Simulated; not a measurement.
# The cost of calculations on CH5BLiS

CH5BLiS has 9 atoms, and is taken here with a charge of +1 and with spin multiplicity 1. A run at the r²SCAN-D4/def2-SVP level (80 basis functions) finished in 1.9 s, on 1 thread of an Intel Xeon Platinum 8259CL (Cascade Lake). Every run below took under ten seconds.

Neighbour distances include: C–S 1.65 Å, B–C 1.55 Å, Li–B 2.17 Å, S–H 1.35 Å. Single points, run with an electronic-structure code. Each one ran with 1 thread of an Intel Xeon Platinum 8259CL (Cascade Lake).
- r²SCAN-D4 (def2-SVP, 80 functions; no search from other starts): 1.9 s; energy −471.17910 hartree
- HF (STO-3G, 29 functions): 0.20 s; energy −465.00029 hartree

No ratio is drawn from the two times, since the runs differ in settings.

The r²SCAN-D4/def2-SVP run was launched with `dft run input.yaml --threads 1 --pin off --max-ram 2610MiB --events-out events.jsonl --progress --plain --runs-dir runs`.

Each time is the wall time of a single run on a shared host, where other jobs can slow it. The times of the program are those of a development build of December 2026. Unless noted, its times include a search for a lower state from other starts. The results hold for the settings shown, and need not be converged.
